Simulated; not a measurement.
# Timings for C3H3AgO: PBE, PBE0 and more

C3H3AgO has 8 atoms, and is taken here with a charge of −1 and with spin multiplicity 2. A run at the PBE0-D4/def2-TZVPD level (218 basis functions) took 10 s, on 4 threads of an Arm Neoverse V2, building on an earlier run. Every run below took under a minute.

Neighbour distances: Ag–C 2.01 to 2.05 Å, C–O 1.13 Å, C–C 1.35 Å, C–H 1.10 Å. Single points, run with an electronic-structure code. Settings: def2-TZVPD (218 functions); unrestricted; no search from other starts; core potential; started from an earlier run. Each run used 4 threads of an Arm Neoverse V2.
- PBE-D4: 8.0 s; energy −338.18164 hartree
- r²SCAN-D4: 16 s; energy −338.33450 hartree
- PBE0-D4: 10 s; energy −338.15514 hartree

No ratio to PBE-D4 is drawn for r²SCAN-D4 or PBE0-D4, because of a start from an earlier run. The highest filled level lies above zero in at least one run, where the extra charge is then held only by the finite basis.

The PBE0-D4 run was launched with `dft run in.yaml --threads 4 --pin off --events-out ev --progress --plain --max-ram 3916MiB`.

Times are wall-clock times, each measured once on a shared host, where other jobs can slow it. The program was a development build of December 2026, and later builds may differ in speed. Results belong to these settings; their convergence is not shown here.
